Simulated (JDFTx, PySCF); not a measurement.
# GaNH4O at 3 levels of theory: results, times and hardware

The system is GaNH4O in a periodic box. A run at the G₀W₀@PBE0 level (7 atoms, 1×1×1 k mesh) took 29 s in PySCF, on 2 threads of an Intel Xeon Platinum 8259CL (Cascade Lake), building on an earlier run.

Cell: 7 atoms, edges of 13.000, 10.000 and 13.000 Å, angles of 90°. Single points, computed with PySCF 2.14.0. Settings: Gaussian basis def2-svp (all-electron); a 1×1×1 k mesh; no spin polarisation; integrals read from an earlier run. Each one ran with 2 threads of an Intel Xeon Platinum 8259CL (Cascade Lake).

| Method | Gap (eV) | Correlation energy (eV/atom) | Wall time | Notes |
| --- | --- | --- | --- | --- |
| RPA@PBE | – | −3.346 | 34 s | 11 frozen bands; time includes a second solve with a finite-size correction |
| G₀W₀@PBE0 | 11.13 | – | 29 s | 11 frozen bands |

No cost ratio is given, because of a start from an earlier run. The 11.13 eV of G₀W₀@PBE0 is a quasiparticle gap; its starting point has 7.32 eV.

The cell is the same as above. Single point with forces, run with JDFTx 1.7.0 (patched build). Settings: plane waves to 1143 eV with PseudoDojo-SR-PBE-0.5-standard with smoothed tails; a 1×1×1 k mesh; no spin polarisation. PBE result: gap 4.81 eV, largest force 0.381 eV/Å.

The G₀W₀@PBE0 run was launched with `OMP_NUM_THREADS=2 python -u run.py > log`.

Times are wall-clock times, each measured once on a host shared with other jobs, which makes it rough. Gaps lie between the cell's highest filled and lowest empty level on the k mesh. The results hold for the settings shown, and need not be converged.
